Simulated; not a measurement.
# What MP2 and CCSD(T) cost for C2HCl3

C2HCl3 has 6 atoms, and is taken here with a charge of −1 and with spin multiplicity 2. A run at the CCSD(T)/6-31G* level (89 basis functions) finished in 33 s, on 1 thread of an Arm Neoverse V2. Every run below took under a minute.

Neighbour distances: C–Cl 1.70 to 1.71 Å, C–C 1.33 Å, C–H 1.08 Å. Single points, run with an electronic-structure code. Settings: 6-31G* (89 functions); unrestricted. Each run used 1 thread of an Arm Neoverse V2.

| Method | Energy (hartree) | Correlation energy (hartree) | Wall time | Notes |
| --- | --- | --- | --- | --- |
| MP2 | −1455.28373 | −0.63808 | 10 s | 17 frozen orbitals |
| CCSD | −1455.33012 | −0.68447 | 22 s | 17 frozen orbitals |
| CCSD(T) | −1455.35052 | −0.70487 | 33 s | 17 frozen orbitals |

No ratio to MP2 is drawn for CCSD or CCSD(T), because of searches for a lower state. MP2 gives 91 % of the correlation energy of CCSD(T).

The CCSD(T) run was launched with `dft run input.yaml --threads 1 --pin off --max-ram 3480MiB --events-out events.jsonl --progress --plain --runs-dir runs`.

Each time is the wall time of a single run on a shared host, where other jobs can slow it. The program was a development build of December 2026, and later builds may differ in speed. Unless noted, its times include a search for a lower state from other starts. Results belong to these settings; their convergence is not shown here.
